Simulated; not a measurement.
# Sr3V2O7 at 2 levels of theory: results, times and hardware

The system is a crystal of composition Sr3V2O7. A run at the r²SCAN level (12 atoms, 3×3×5 k mesh) took 2.3 min, on 2 threads of an Arm Neoverse V2. Every run below took under five minutes.

Starting cell: 12 atoms, space group I4/mmm, edges of 3.856, 3.856 and 10.534 Å, angles of 79.5°, 79.5° and 90°, 12.60 Å³ per atom. Relaxation of the atoms, computed with an electronic-structure code. Further output: DOS, populations and fields on a grid. Settings: plane waves to 420 eV with PAW; a 5×5×5 k mesh; no spin polarisation; started from an earlier run. PBE took 36 s on 2 threads of an Arm Neoverse V1. Result: no gap.

Another cell: 12 atoms, space group I4/mmm, edges of 10.488 Å, angles of 158.9°, 158.9° and 30°, 12.44 Å³ per atom. Single point with forces, stress and fields on a grid, run with an electronic-structure code. Settings: plane waves to 500 eV with PAW; a 3×3×5 k mesh; spin-polarised. r²SCAN took 2.3 min on 2 threads of an Arm Neoverse V2. Result: no gap, pressure −1.5 GPa, largest force 0.231 eV/Å.

The r²SCAN run was launched with `dft run input.yaml --threads 2 --pin off --max-ram 5120MiB --backend cpu --events-out ev --progress --plain --runs-dir out`.

Each time is the wall time of a single run on a shared host, where other jobs can slow it. The program was a development build of December 2026, and later builds may differ in speed. The 3×3×5 mesh is coarse, and a denser one would cost more. The results hold for the settings shown, and need not be converged.
